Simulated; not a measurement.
# C6F6Si3: results and run times by method

C6F6Si3 has 15 atoms, and is taken here with a charge of +1 and with spin multiplicity 2. A run at the B3LYP-D4/def2-SVP level (222 basis functions) needed 21 s, on 4 threads of an Arm Neoverse V1, building on an earlier run. Every run below took under five minutes.

Neighbour distances: Si–F 1.60 Å, Si–C 1.82 Å, C–C 1.23 Å. Single points, run with an electronic-structure code. Settings: def2-SVP (222 functions); unrestricted; no search from other starts. Hardware for each run: 4 threads of an Arm Neoverse V1.
- PBE-D4 (started from an earlier run): 27 s; energy −1693.84822 hartree
- B3LYP-D4 (started from an earlier run): 21 s; energy −1695.18663 hartree
- PBE0-D4: 26 s; energy −1693.90619 hartree

No ratio to PBE-D4 is drawn for B3LYP-D4 or PBE0-D4, because of different settings or a start from an earlier run.

The starting geometry is the same as above. Geometry optimisation, run with an electronic-structure code. Settings: def2-SVP (222 functions); unrestricted; no search from other starts. r²SCAN-D4 took 84 s on 4 threads of an Arm Neoverse V1. Result: energy −1694.67717 hartree.

The B3LYP-D4 run was launched with `dft run in.yaml --threads 4 --pin off --events-out ev --progress --plain --max-ram 6963MiB`.

Times are wall-clock times, each measured once on a shared host, where other jobs can slow it. The program was a development build of December 2026, and later builds may differ in speed. The results hold for the settings shown, and need not be converged.
